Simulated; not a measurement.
CH6Si3 at 4 levels of theory: results, times and hardware

CH6Si3 (SMILES C1=[SiH][SiH2][SiH2]1) has 10 atoms, and is taken here as neutral and with spin multiplicity 1. A run at the CCSD(T)/def2-SVP level (98 basis functions) finished in 11 s, on 2 threads of an Intel Xeon at 2.5 GHz (Skylake/Cascade Lake). Every run below took under a minute.

Neighbour distances: Si–Si 2.32 to 2.37 Å, Si–C 1.73 to 1.87 Å, Si–H 1.49 to 1.50 Å, C–H 1.09 Å. Single points, run with an electronic-structure code. Hardware for each run: 2 threads of an Intel Xeon at 2.5 GHz (Skylake/Cascade Lake).

Method   Basis                       Energy (hartree)  Correlation energy (hartree)  HOMO–LUMO gap (eV)  Dipole (D)  Wall time  Notes
PBE0     def2-TZVPD (220 functions)  −909.76314        –                             5.10                1.10        19 s       also forces
MP2      def2-TZVPP (241 functions)  −908.66398        −0.52491                      –                   –           20 s       16 frozen orbitals
CCSD(T)  def2-SVP (98 functions)     −908.28851        −0.50138                      –                   –           11 s       16 frozen orbitals

No ratio to PBE0/def2-TZVPD is drawn for MP2/def2-TZVPP or CCSD(T)/def2-SVP, since the runs differ in settings.

Another geometry was used too. Neighbour distances: Si–Si 2.32 to 2.35 Å, Si–C 1.79 to 1.87 Å, Si–H 1.47 to 1.48 Å, C–H 1.08 Å. Single point, computed with an electronic-structure code. Settings: def2-SVP (98 functions); no search from other starts. r²SCAN-D4 took 5.1 s on 2 threads of an Intel Xeon at 2.5 GHz (Skylake/Cascade Lake). Result: energy −909.72319 hartree.

The CCSD(T)/def2-SVP run was launched with:
    dft run input.yaml --threads 2 --pin off --max-ram 4350MiB --events-out events.jsonl --progress --plain --runs-dir runs

Times are wall-clock times, each measured once on a host shared with other jobs, which makes it rough. The program was a development build of December 2026, and later builds may differ in speed. Unless noted, its times include a search for a lower state from other starts. The results hold for the settings shown, and need not be converged.
